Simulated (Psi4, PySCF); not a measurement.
# AlNH5F: results and run times by method

AlNH5F (SMILES [NH3+][AlH2-][F]) has 8 atoms, and is taken here as neutral and with spin multiplicity 1.

Neighbour distances: Al–F 1.66 Å, Al–N 2.08 Å, Al–H 1.54 Å, N–H 1.01 to 1.02 Å. Single points, run with Psi4 1.11. Settings: 6-311+G** (104 functions).

| Method | Energy (hartree) | Correlation energy (hartree) | HOMO–LUMO gap (eV) | Dipole (D) | Wall time | Hardware | Notes |
| --- | --- | --- | --- | --- | --- | --- | --- |
| HF | −398.87293 | – | 11.99 | 5.61 | 6.6 s | 1 thread, Intel Xeon Platinum 8559C (Emerald Rapids) | also forces |
| ωB97M-V | −400.10991 | – | 10.12 | 5.50 | 3.3 min | 1 thread, Intel Xeon Platinum 8223CL (Skylake/Cascade Lake) |  |
| B2PLYP | −399.94267 | – | – | – | 21 s | 1 thread, Intel Xeon Platinum 8223CL (Skylake/Cascade Lake) | 7 frozen orbitals; density fitting for correlation |
| MP2 | −399.35829 | −0.48536 | – | – | 6.6 s | 1 thread, Intel Xeon Platinum 8559C (Emerald Rapids) | 7 frozen orbitals |

No ratio to HF is drawn for ωB97M-V, B2PLYP or MP2, since the runs differ in hardware or settings.

Another geometry was used too. Neighbour distances: Al–F 1.69 Å, Al–N 2.06 Å, Al–H 1.60 Å, N–H 1.02 Å. NMR calculations, computed with PySCF 2.14.0 (with in-house routines). Settings: pcSseg-2 (185 functions); density fitting. Hardware for each run: 1 thread of an Arm Neoverse V2.

| Method | Mean H shielding (ppm) | HOMO–LUMO gap (eV) |
| --- | --- | --- |
| PBE | 28.38 | 4.90 |
| B3LYP | 28.60 | 6.46 |

Neighbour distances: Al–F 1.66 Å, Al–N 2.08 Å, Al–H 1.54 Å, N–H 1.01 to 1.02 Å. Single point, computed with PySCF 2.14.0. Settings: 6-311+G** (104 functions), CCSD(T) (7 frozen orbitals). Result: energy −399.39719 hartree, correlation energy −0.52426 hartree.

The CCSD(T)/6-311+G** run was launched with `OMP_NUM_THREADS=1 python calc.py`.

Times are wall-clock times, each measured once on a shared host, where other jobs can slow it. The results hold for the settings shown, and need not be converged.
